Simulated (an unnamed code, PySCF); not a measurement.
# SiBr2: results and run times by method

SiBr2 (SMILES Br[Si]Br) has 3 atoms, and is taken here as neutral and with spin multiplicity 1. A run at the CCSD(T)/def2-SVPD level (106 basis functions) finished in 18 s in the unnamed code, on 1 thread of an Arm Neoverse V2.

Neighbour distances: Si–Br 2.25 Å. Single points, computed with the unnamed code. Settings: def2-SVPD (106 functions). Hardware for each run: 1 thread of an Arm Neoverse V2.

| Method | Energy (hartree) | Correlation energy (hartree) | HOMO–LUMO gap (eV) | Wall time | Notes |
| --- | --- | --- | --- | --- | --- |
| PBE | −5436.24152 | – | 2.69 | 7.2 s |  |
| revPBE | −5436.65852 | – | 2.70 | 6.9 s |  |
| r²SCAN | −5437.11448 | – | 2.93 | 16 s |  |
| HF | −5433.11090 | – | 9.87 | 3.9 s |  |
| B3LYP | −5437.22971 | – | 4.12 | 9.6 s |  |
| PBE0 | −5436.44063 | – | 4.45 | 9.0 s |  |
| ωB97M-V | −5436.86285 | – | 8.45 | 71 s |  |
| B2PLYP | −5436.24088 | – | – | 13 s | 23 frozen orbitals |
| MP2 | −5433.66433 | −0.55343 | – | 5.1 s | 23 frozen orbitals |
| RPA@PBE0 | −5433.83498 | −0.74298 | – | 17 s | 23 frozen orbitals |
| CCSD(T) | −5433.69393 | −0.58303 | – | 18 s | 23 frozen orbitals |

On like hardware and at like settings, ωB97M-V took about 9.9 times as long as PBE, B2PLYP about 1.8 times and RPA@PBE0 about 2.4 times. No ratio to PBE is drawn for MP2 or CCSD(T), since the runs differ in settings. MP2 gives 95 % of the correlation energy of CCSD(T).

Another geometry was used too. Neighbour distances: Si–Br 2.26 Å. Single point, run with PySCF 2.14.0. Settings: aug-pc-2 (168 functions). G₀W₀@SVWN5 result: HOMO–LUMO gap 7.68 eV.

The GW gap is that between quasiparticle levels.

The CCSD(T)/def2-SVPD run was launched with `dft run molecule.yaml --threads 1 --pin off --max-ram 2610MiB --events-out events.jsonl --progress --plain --runs-dir runs`.

Each time is the wall time of a single run on a host shared with other jobs, which makes it rough. The unnamed code was a development build of December 2026, and later builds may differ in speed. Unless noted, its times include a search for a lower state from other starts. Results belong to these settings; their convergence is not shown here.
